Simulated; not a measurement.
# How long does HSE06 take for Pb2SeS?

The system is a periodic cell of composition Pb2SeS. A run at the HSE06 level (64 atoms, 1×1×1 k mesh) took 35 s, on one NVIDIA GB200 GPU and 8 threads of an Arm Neoverse V2. Every run below took under a minute.

Cell: 64 atoms, space group P1, edges of 12.000 Å, angles of 90°, 27.00 Å³ per atom. Single point with forces, populations and analysis of states, computed with an electronic-structure code. Settings: plane waves to 420 eV with PAW; a 1×1×1 k mesh; no spin polarisation. HSE06 took 35 s on one NVIDIA GB200 GPU and 8 threads of an Arm Neoverse V2. Result: gap 0.65 eV, largest force 0.131 eV/Å.

Starting cell: 64 atoms, space group P1, edges of 12.000 Å, angles of 90°, 27.00 Å³ per atom. Its atoms' positions may differ from those above. Relaxation of the atoms and part of the cell, run with an electronic-structure code. Further output: populations. Settings: plane waves to 420 eV with PAW; a 1×1×1 shifted k mesh; no spin polarisation; symmetry off. PBEsol took 5.6 s on one NVIDIA GB200 GPU and 8 threads of an Arm Neoverse V2. Result: relaxed volume 27.00 Å³/atom, gap 1.41 eV.

The HSE06 run was launched with `dft run in.yaml --threads 8 --pin off --max-ram 118750MiB --runs-dir r --events-out ev --progress --plain --backend cuda --devices 0, --max-vram 170GiB`.

Times are wall-clock times, each measured once on a host shared with other jobs, which makes it rough. Other jobs may have used the GPU too. The program was a development build of December 2026, and later builds may differ in speed. Gaps are read on the k mesh, which can miss the band edges. Results belong to these settings; their convergence is not shown here.
